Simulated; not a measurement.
# CH3AlSiSn at 2 levels of theory: results, times and hardware

CH3AlSiSn (SMILES [AlH2][C]1=[Sn]=[SiH]1) has 7 atoms, and is taken here as neutral and with spin multiplicity 1. A run at the r²SCAN-D4/def2-SVP level (91 basis functions) finished in 3.6 s, on 1 thread of an Arm Neoverse V1.

Neighbour distances include: Sn–Si 2.46 Å, Sn–C 2.18 Å, Si–C 1.84 Å, Al–C 1.94 Å. Single points, computed with an electronic-structure code. Each run used 1 thread of an Arm Neoverse V1.

| Method | Basis | Energy (hartree) | Wall time | Notes |
| --- | --- | --- | --- | --- |
| r²SCAN-D4 | def2-SVP (91 functions) | −785.85611 | 3.6 s | no search from other starts; core potential |
| HF | STO-3G (53 functions) | −6526.90994 | 0.87 s |  |

No cost ratio is given, since the runs differ in settings.

The r²SCAN-D4/def2-SVP run was launched with `dft run input.yaml --threads 1 --pin off --max-ram 2610MiB --events-out events.jsonl --progress --plain --runs-dir runs`.

Times are wall-clock times, each measured once on a shared host, where other jobs can slow it. The program was a development build of December 2026, and later builds may differ in speed. Unless noted, its times include a search for a lower state from other starts. Results belong to these settings; their convergence is not shown here.
